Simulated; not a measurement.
PbO2 at 10 levels of theory: results, times and hardware

PbO2 has 3 atoms, and is taken here as neutral and with spin multiplicity 1. A run at the CCSD(T)/def2-TZVPP level (112 basis functions) took 2.8 s, on 4 threads of an Arm Neoverse V1, building on an earlier run.

Neighbour distances: Pb–O 2.09 Å, O–O 1.53 Å. Single points, computed with an electronic-structure code. Settings: no search from other starts; core potential; started from an earlier run. Each run used 4 threads of an Arm Neoverse V1.

Method        Basis                       Energy (hartree)  Correlation energy (hartree)  HOMO–LUMO gap (eV)  Dipole (D)  Wall time  Notes
LDA           def2-TZVP (112 functions)   −341.98554        –                             1.10                –           0.45 s
PBE-D4        def2-TZVP (112 functions)   −343.19104        –                             1.15                5.36        0.75 s     also forces
r²SCAN-D4     def2-TZVP (112 functions)   −343.31429        –                             1.60                –           1.2 s
BHLYP-D4      def2-TZVP (112 functions)   −343.07753        –                             5.55                –           0.85 s
CAM-B3LYP-D4  def2-TZVP (112 functions)   −343.20933        –                             5.70                –           0.90 s
ωB97X-V       def2-TZVP (112 functions)   −343.20134        –                             7.73                –           1.9 s
PBE-QIDH      def2-TZVP (112 functions)   −342.87419        –                             –                   –           1.5 s      6 frozen orbitals
MP2           def2-TZVP (112 functions)   −342.37686        −0.89069                      –                   –           0.70 s     6 frozen orbitals
RPA@PBE       def2-TZVP (112 functions)   −342.65267        −1.22585                      –                   –           1.2 s      6 frozen orbitals
CCSD(T)       def2-TZVPP (112 functions)  −342.37210        −0.88592                      –                   –           2.8 s      6 frozen orbitals

No ratio to PBE-D4/def2-TZVP is drawn for the higher levels, since the runs differ in settings.

The CCSD(T)/def2-TZVPP run was launched with:
    dft run in.yaml --threads 4 --pin off --events-out ev --progress --plain --max-ram 3916MiB

Times are wall-clock times, each measured once on a shared host, where other jobs can slow it. The times of the program are those of a development build of December 2026. Results belong to these settings; their convergence is not shown here.
